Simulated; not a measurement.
# Mg3CdS2: results and run times by method

The system is a crystal of composition Mg3CdS2. A run at the r²SCAN level (6 atoms, 12×12×4 k mesh) needed 17 s, on 1 thread of an Intel Xeon 6975P-C (Granite Rapids). Every run below took under a minute.

Cell: 6 atoms, space group P-3m1, edges of 3.626, 3.626 and 10.766 Å, angles of 90°, 90° and 120°, 20.43 Å³ per atom. Single points with forces and stress, run with an electronic-structure code. Settings: a 12×12×4 k mesh; no spin polarisation. Each one ran with 1 thread of an Intel Xeon 6975P-C (Granite Rapids).

| Method | Basis | Gap (eV) | Pressure (GPa) | Largest force (eV/Å) | Wall time | Notes |
| --- | --- | --- | --- | --- | --- | --- |
| PBE | PAW, 420 eV | none | 0.0 | 0.001 | 59 s | also bands on a path, DOS, Bader charges, populations and fields on a grid |
| r²SCAN | PAW, 500 eV | none | −1.1 | 0.069 | 17 s |  |

No ratio is drawn from the two times, since the runs differ in settings.

The r²SCAN run was launched with `dft run input.yaml --threads 1 --pin off --max-ram 2560MiB --backend cpu --events-out ev --progress --plain --runs-dir out`.

Each time is the wall time of a single run on a shared host, where other jobs can slow it. The program was a development build of December 2026, and later builds may differ in speed. Results belong to these settings; their convergence is not shown here.
